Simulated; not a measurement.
What r²SCAN and CCSD(T) cost for C4H9BOS

C4H9BOS (SMILES OB1CCCSC1) has 16 atoms, and is taken here as neutral and with spin multiplicity 1. A run at the CCSD(T)/def2-SVP level (147 basis functions) took 26 s, on 4 threads of an Arm Neoverse V2. Every run below took under a minute.

Neighbour distances include: C–S 1.83 to 1.85 Å, B–O 1.37 Å, C–C 1.53 to 1.55 Å, B–C 1.58 to 1.59 Å. Single points, computed with an electronic-structure code. Hardware for each run: 4 threads of an Arm Neoverse V2.

Method   Basis                       Energy (hartree)  Correlation energy (hartree)  Wall time  Notes
MP2      def2-TZVPP (354 functions)  −655.16378        −1.19801                      8.4 s      11 frozen orbitals
CCSD(T)  def2-SVP (147 functions)    −654.60509        −1.06515                      26 s       11 frozen orbitals

No ratio is drawn from the two times, since the runs differ in settings.

Another geometry was used too. Neighbour distances include: C–S 1.82 to 1.84 Å, B–O 1.33 Å, C–C 1.52 to 1.54 Å, B–C 1.59 to 1.60 Å. Single point, run with an electronic-structure code. Settings: def2-SVP (147 functions); no search from other starts. r²SCAN-D4 took 1.8 s on 4 threads of an Arm Neoverse V2. Result: energy −655.68605 hartree.

The CCSD(T)/def2-SVP run was launched with:
    dft run input.yaml --threads 4 --pin off --max-ram 7830MiB --events-out events.jsonl --progress --plain --runs-dir runs

Each time is the wall time of a single run on a shared host, where other jobs can slow it. The times of the program are those of a development build of December 2026. Unless noted, its times include a search for a lower state from other starts. Results belong to these settings; their convergence is not shown here.
